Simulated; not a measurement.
# The cost of calculations on GaGeNH2F2

GaGeNH2F2 has 7 atoms, and is taken here as neutral and with spin multiplicity 3, which need not be its ground state. A run at the r²SCAN-D4/def2-SVP level (116 basis functions) took 4.5 s, on 2 threads of an Intel Xeon Platinum 8259CL (Cascade Lake). Every run below took under a minute.

Neighbour distances: Ge–F 2.09 to 2.18 Å, Ga–F 2.09 Å, Ga–N 1.99 Å, N–H 1.02 Å. Single points, run with an electronic-structure code. Settings: unrestricted. Each run used 2 threads of an Intel Xeon Platinum 8259CL (Cascade Lake).
- r²SCAN-D4 (def2-SVP, 116 functions; no search from other starts): 4.5 s; energy −4256.68815 hartree
- HF (STO-3G, 53 functions): 22 s; energy −4203.59709 hartree

No ratio is drawn from the two times, since the runs differ in settings. ⟨S²⟩ of the unrestricted determinant reaches 3.07, against 2.00 for a pure spin state.

The r²SCAN-D4/def2-SVP run was launched with `dft run input.yaml --threads 2 --pin off --max-ram 4350MiB --events-out events.jsonl --progress --plain --runs-dir runs`.

Times are wall-clock times, each measured once on a host shared with other jobs, which makes it rough. The program was a development build of December 2026, and later builds may differ in speed. Unless noted, its times include a search for a lower state from other starts. The results hold for the settings shown, and need not be converged.
